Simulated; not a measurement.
Timings for CH6Cl2O2Si2: PBE, CCSD(T) and more

CH6Cl2O2Si2 (SMILES O[Si](O)(Cl)C[SiH2]Cl) has 13 atoms, and is taken here as neutral and with spin multiplicity 1. A run at the CCSD(T)/def2-TZVPP level (345 basis functions) needed 25 s, on one NVIDIA H100 GPU and 2 threads of an AMD EPYC 7R13 (Zen 3). Every run below took under a minute.

Neighbour distances include: Si–Cl 2.06 to 2.07 Å, Si–O 1.62 to 1.63 Å, Si–C 1.85 to 1.86 Å, Si–H 1.48 Å. Single points, computed with an electronic-structure code. Hardware for each run: one NVIDIA H100 GPU and 2 threads of an AMD EPYC 7R13 (Zen 3).

Method     Basis                       Energy (hartree)  Correlation energy (hartree)  HOMO–LUMO gap (eV)  Dipole (D)  Wall time  Notes
PBE-D4     def2-TZVPP (345 functions)  −1691.04545       –                             6.69                1.17        5.5 s      also forces
r²SCAN-D4  def2-TZVPP (345 functions)  −1691.72743       –                             7.51                1.21        4.6 s      also forces
PBE0-D4    def2-TZVPP (345 functions)  −1691.18642       –                             9.07                –           4.6 s
ωB97M-V    def2-TZVPP (345 functions)  −1691.78484       –                             13.06               1.17        6.5 s      also forces
ωB97X-V    def2-TZVPP (345 functions)  −1691.64209       –                             13.53               –           7.0 s
B2PLYP     def2-TZVPP (345 functions)  −1691.29655       –                             –                   –           7.0 s      23 frozen orbitals
MP2        def2-QZVPP (631 functions)  −1689.77058       −1.37880                      –                   –           10 s       23 frozen orbitals
CCSD(T)    def2-TZVPP (345 functions)  −1689.72248       −1.38372                      –                   –           25 s       23 frozen orbitals

No ratio to PBE-D4/def2-TZVPP is drawn for the higher levels, because of different settings or a GPU on a shared host.

The CCSD(T)/def2-TZVPP run was launched with:
    dft run in.yaml --threads 2 --pin off --events-out ev --progress --plain --max-ram 22528MiB --backend cuda --devices 0, --max-vram 18GiB

Times are wall-clock times, each measured once on a shared host, where other jobs can slow it. Other jobs may have used the GPU too. The program was a development build of December 2026, and later builds may differ in speed. Unless noted, its times include a search for a lower state from other starts. Results belong to these settings; their convergence is not shown here.
